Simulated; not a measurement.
# CrIn31O48: results and run times by method

The system is a supercell of composition CrIn31O48 with a charge of −1 per cell. A run at the HSE06 level (80 atoms, 1×1×1 shifted k mesh) needed 52 s, on one NVIDIA GB200 GPU and 8 threads of an Arm Neoverse V2. Every run below took under a minute.

Cell: 80 atoms, edges of 10.161 Å, angles of 90°, 13.12 Å³ per atom. Single point with forces, populations and analysis of states, computed with an electronic-structure code. Settings: plane waves to 420 eV with PAW; a 1×1×1 shifted k mesh; no spin polarisation; symmetry off. HSE06 took 52 s on one NVIDIA GB200 GPU and 8 threads of an Arm Neoverse V2. Result: gap 0.37 eV, largest force 0.244 eV/Å.

At one k point in this cell, the results of HSE06 may be off.

Starting cell: 80 atoms, edges of 10.161 Å, angles of 90°, 13.12 Å³ per atom. Its atoms' positions may differ from those above. Relaxation of the atoms, computed with an electronic-structure code. Further output: populations. Settings: plane waves to 420 eV with PAW; a 1×1×1 shifted k mesh; spin-polarised; symmetry off. PBEsol took 8.5 s on one NVIDIA GB200 GPU and 8 threads of an Arm Neoverse V2. Result: gap 0.03 eV, net moment 3.59 μB.

The HSE06 run was launched with `dft run in.yaml --threads 8 --pin off --max-ram 118750MiB --runs-dir r --events-out ev --progress --plain --backend cuda --devices 0, --max-vram 170GiB`.

Each time is the wall time of a single run on a shared host, where other jobs can slow it. Other jobs may have used the GPU too. The program was a development build of December 2026, and later builds may differ in speed. With spin, its times can include a search for a lower state. Gaps lie between the cell's highest filled and lowest empty level on the k mesh. The results hold for the settings shown, and need not be converged.
